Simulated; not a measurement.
# What PBE and PBE0 cost for Sn4Cl4

Sn4Cl4 has 8 atoms, and is taken here as neutral and with spin multiplicity 3, which need not be its ground state. A run at the PBE0-D4/def2-SVP level (176 basis functions) needed 34 s, on 4 threads of an Arm Neoverse N1.

Neighbour distances: Sn–Sn 3.05 to 3.35 Å, Sn–Cl 2.59 to 2.94 Å. Single points, computed with an electronic-structure code. Settings: def2-SVP (176 functions); unrestricted; no search from other starts; core potential. Each run used 4 threads of an Arm Neoverse N1.

| Method | Energy (hartree) | Wall time | Notes |
| --- | --- | --- | --- |
| PBE-D4 | −2696.96765 | 15 s | started from an earlier run |
| r²SCAN-D4 | −2697.90553 | 33 s | started from an earlier run |
| PBE0-D4 | −2697.12929 | 34 s |  |

No ratio to PBE-D4 is drawn for r²SCAN-D4 or PBE0-D4, because of different settings or a start from an earlier run.

The PBE0-D4 run was launched with `dft run in.yaml --threads 4 --pin off --events-out ev --progress --plain --max-ram 4787MiB`.

Each time is the wall time of a single run on a host shared with other jobs, which makes it rough. The times of the program are those of a development build of December 2026. The results hold for the settings shown, and need not be converged.
